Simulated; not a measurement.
# How long does HSE06 take for Mg5Zn11O16?

The system is a periodic cell of composition Mg5Zn11O16. A run at the HSE06 level (64 atoms, 1×1×1 k mesh) took 11 s, on one NVIDIA GB200 GPU and 8 threads of an Arm Neoverse V2.

Cell: 64 atoms, space group P1, edges of 8.500 Å, angles of 90°, 9.60 Å³ per atom. Single points with forces, populations and analysis of states, run with an electronic-structure code. Settings: a 1×1×1 k mesh; no spin polarisation. Hardware for each run: one NVIDIA GB200 GPU and 8 threads of an Arm Neoverse V2.

| Method | Basis | Gap (eV) | Largest force (eV/Å) | Wall time |
| --- | --- | --- | --- | --- |
| r²SCAN | PAW, 500 eV | 2.19 | 0.092 | 2.6 s |
| HSE06 | PAW, 420 eV | 3.37 | 0.105 | 11 s |

No cost ratio is given, since the runs differ in settings.

The HSE06 run was launched with `dft run in.yaml --threads 8 --pin off --max-ram 118750MiB --runs-dir r --events-out ev --progress --plain --backend cuda --devices 0, --max-vram 170GiB`.

Times are wall-clock times, each measured once on a shared host, where other jobs can slow it. Other jobs may have used the GPU too. The times of the program are those of a development build of December 2026. Gaps are read on the k mesh, which can miss the band edges. The 1×1×1 mesh is coarse, and a denser one would cost more. The results hold for the settings shown, and need not be converged.
